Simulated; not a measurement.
# The cost of calculations on C4H10Te

C4H10Te (SMILES CC(C)(C)[TeH]) has 15 atoms, and is taken here as neutral and with spin multiplicity 1. A run at the CCSD(T)/def2-SVP level (132 basis functions) finished in 76 s, on 2 threads of an Arm Neoverse N1. Every run below took under five minutes.

Neighbour distances: C–Te 2.25 Å, C–C 1.53 Å, Te–H 1.68 Å, C–H 1.11 Å. Single points, computed with an electronic-structure code. Settings: core potential. Hardware for each run: 2 threads of an Arm Neoverse N1.
- PBE0 (def2-SVPD, 195 functions; also forces): 16 s; energy −426.16335 hartree, HOMO–LUMO gap 5.10 eV, dipole 1.65 D
- MP2 (def2-TZVPP, 314 functions; 8 frozen orbitals): 24 s; energy −425.52893 hartree, correlation energy −1.18946 hartree
- CCSD(T) (def2-SVP, 132 functions; 8 frozen orbitals): 76 s; energy −424.96563 hartree, correlation energy −0.80656 hartree

No ratio to PBE0/def2-SVPD is drawn for MP2/def2-TZVPP or CCSD(T)/def2-SVP, since the runs differ in settings.

Another geometry was used too. Neighbour distances: C–Te 2.20 Å, C–C 1.52 Å, Te–H 1.65 Å, C–H 1.09 Å. Single point, run with an electronic-structure code. Settings: def2-SVP (132 functions); no search from other starts; core potential. r²SCAN-D4 took 5.1 s on 2 threads of an Arm Neoverse N1. Result: energy −426.34114 hartree.

The CCSD(T)/def2-SVP run was launched with `dft run input.yaml --threads 2 --pin off --max-ram 4350MiB --events-out events.jsonl --progress --plain --runs-dir runs`.

Each time is the wall time of a single run on a shared host, where other jobs can slow it. The program was a development build of December 2026, and later builds may differ in speed. Unless noted, its times include a search for a lower state from other starts. Results belong to these settings; their convergence is not shown here.
